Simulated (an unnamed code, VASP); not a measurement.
# How long does G₀W₀@PBE take for SnC?

The system is a crystal of composition SnC. A run at the G₀W₀@PBE level (2 atoms, 6×6×6 k mesh) took 58 s in the unnamed code, on one NVIDIA H100 GPU and 2 threads of an AMD EPYC 7R13 (Zen 3).

Cell: 2 atoms, space group F-43m, edges of 3.570 Å, angles of 60°, 16.09 Å³ per atom. Single points, computed with the unnamed code. Settings: no spin polarisation.

| Method | Basis | k mesh | Gap (eV) | Pressure (GPa) | Wall time | Hardware | Notes |
| --- | --- | --- | --- | --- | --- | --- | --- |
| PBE | PAW, 420 eV | 6×6×6 | 0.75 | 2.8 | 1.4 s | 4 threads, Intel Xeon at 2.5 GHz (Skylake/Cascade Lake) | also forces and stress |
| r²SCAN | PAW, 500 eV | 8×8×8 | 0.97 | 0.0 | 1.5 s | 4 threads, Arm Neoverse V1 | also forces, stress and bands on a path |
| HSE06 | PAW, 420 eV | 6×6×6 | 1.56 | −1.7 | 35 s | 1 × NVIDIA H100 + 2 threads, AMD EPYC 7R13 (Zen 3) | also forces, stress and bands on a path |
| PBE0 | PAW, 420 eV | 6×6×6 | 2.22 | −2.0 | 29 s | 2 threads, Arm Neoverse V2 | also forces, stress, bands on a path and fields on a grid |
| G₀W₀@HSE06 | PAW, 420 eV | 6×6×6 | 1.63 | – | 2.3 min | 1 × NVIDIA H100 + 2 threads, AMD EPYC 7R13 (Zen 3) | 176 empty bands; screening to 180 eV; contour deformation |
| G₀W₀@PBE | PAW, 420 eV | 6×6×6 | 1.20 | – | 58 s | 1 × NVIDIA H100 + 2 threads, AMD EPYC 7R13 (Zen 3) | 342 empty bands; screening to 260 eV; contour deformation |
| G₀W₀@PBE0 | PAW, 420 eV | 6×6×6 | 1.80 | – | 94 s | 1 × NVIDIA H100 + 2 threads, AMD EPYC 7R13 (Zen 3) | 176 empty bands; screening to 180 eV; contour deformation |

No ratio to PBE is drawn for the higher levels, since the runs differ in hardware and settings. The gap is 0.81 eV wider with HSE06 than with PBE. The 1.63 eV of G₀W₀@HSE06 is a quasiparticle gap; its starting point has 1.56 eV.

Starting cell: 2 atoms, space group F-43m, edges of 3.598 Å, angles of 60°, 16.46 Å³ per atom. Relaxations of cell and atoms, computed with VASP 6.6.1. Settings: plane waves to 600 eV with PAW (C, Sn_d); a 5×5×5 k mesh; no spin polarisation. Hardware for each run: 1 MPI rank on an Intel Xeon Platinum 8488C (Sapphire Rapids).

| Method | Relaxed volume (Å³/atom) | Gap (eV) |
| --- | --- | --- |
| HF | 16.02 | 7.85 |
| HSE06 | 15.88 | 1.67 |

Starting cell: 2 atoms, space group F-43m, edges of 3.597 Å, angles of 60°, 16.45 Å³ per atom. Relaxations of cell and atoms, computed with VASP 6.6.1. Settings: an 8×8×8 k mesh; no spin polarisation.

| Method | Basis | Relaxed volume (Å³/atom) | Gap (eV) |
| --- | --- | --- | --- |
| PBEsol | PAW (C, Sn_d), 600 eV | 15.94 | 0.78 |
| r²SCAN | PAW (C, Sn_d), 660 eV | 16.10 | 0.98 |

Each step of the r²SCAN (VASP) run was launched with `mpirun -np 1 vasp_std > vasp.out`.

Times are wall-clock times, each measured once on a host shared with other jobs, which makes it rough. Other jobs may have used the GPU too. The unnamed code was a development build of December 2026, and later builds may differ in speed. Gaps are read on the k mesh, which can miss the band edges. The results hold for the settings shown, and need not be converged.
